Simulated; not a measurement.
How long does RPA@PBE take for C2H21N5NiOS?

C2H21N5NiOS has 31 atoms, and is taken here with a charge of +2 and with spin multiplicity 3, which need not be its ground state. A run at the RPA@PBE/def2-TZVP level (456 basis functions) took 6.5 s, on one NVIDIA H100 GPU and 2 threads of an AMD EPYC 7R13 (Zen 3), building on an earlier run. Every run below took under ten seconds.

Neighbour distances include: Ni–O 2.10 Å, Ni–N 2.13 to 2.14 Å, S–O 1.56 Å, C–S 1.80 Å. Single points, run with an electronic-structure code. Settings: unrestricted; no search from other starts. Hardware for each run: one NVIDIA H100 GPU and 2 threads of an AMD EPYC 7R13 (Zen 3).

Method     Basis                      Energy (hartree)  Correlation energy (hartree)  Wall time  Notes
PBE-D4     def2-TZVP (456 functions)  −2343.25088       –                             6.0 s      density fitting; started from an earlier run; also forces
r²SCAN-D4  def2-TZVP (456 functions)  −2343.92024       –                             5.5 s      density fitting; started from an earlier run
HF         6-31G (154 functions)      −2338.63243       –                             2.9 s
B3LYP-D4   6-31G (154 functions)      −2343.63199       –                             7.5 s
PBE0-D4    def2-SVP (266 functions)   −2342.46657       –                             7.5 s      started from an earlier run
MP2        def2-TZVP (456 functions)  −2341.74952       −2.42315                      5.0 s      18 frozen orbitals; started from an earlier run
RPA@PBE    def2-TZVP (456 functions)  −2342.95832       −3.85594                      6.5 s      18 frozen orbitals; started from an earlier run

No ratio to PBE-D4/def2-TZVP is drawn for the higher levels, since the runs differ in settings. A busy host probably lengthened the runs of PBE-D4/def2-TZVP and r²SCAN-D4/def2-TZVP.

The RPA@PBE/def2-TZVP run was launched with:
    dft run in.yaml --threads 2 --pin off --events-out ev --progress --plain --max-ram 22528MiB --backend cuda --devices 0, --max-vram 18GiB

Each time is the wall time of a single run on a host shared with other jobs, which makes it rough. Other jobs may have used the GPU too. The times of the program are those of a development build of December 2026. The results hold for the settings shown, and need not be converged.
